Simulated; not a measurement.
# What HF and r²SCAN cost for GaPNH5

GaPNH5 (SMILES N=[PH+][GaH3-]) has 8 atoms, and is taken here as neutral and with spin multiplicity 1. A run at the r²SCAN-D4/def2-SVP level (89 basis functions) finished in 1.7 s, on 2 threads of an Arm Neoverse V1. Every run below took under ten seconds.

Neighbour distances include: Ga–P 2.53 Å, P–N 1.54 Å, Ga–H 1.54 to 1.58 Å, P–H 1.41 Å. Single points, computed with an electronic-structure code. Each one ran with 2 threads of an Arm Neoverse V1.
- r²SCAN-D4 (def2-SVP, 89 functions; no search from other starts): 1.7 s; energy −2323.42652 hartree
- HF (STO-3G, 37 functions): 0.20 s; energy −2294.33820 hartree

No ratio is drawn from the two times, since the runs differ in settings.

The r²SCAN-D4/def2-SVP run was launched with `dft run input.yaml --threads 2 --pin off --max-ram 4350MiB --events-out events.jsonl --progress --plain --runs-dir runs`.

Each time is the wall time of a single run on a shared host, where other jobs can slow it. The times of the program are those of a development build of December 2026. Unless noted, its times include a search for a lower state from other starts. The results hold for the settings shown, and need not be converged.
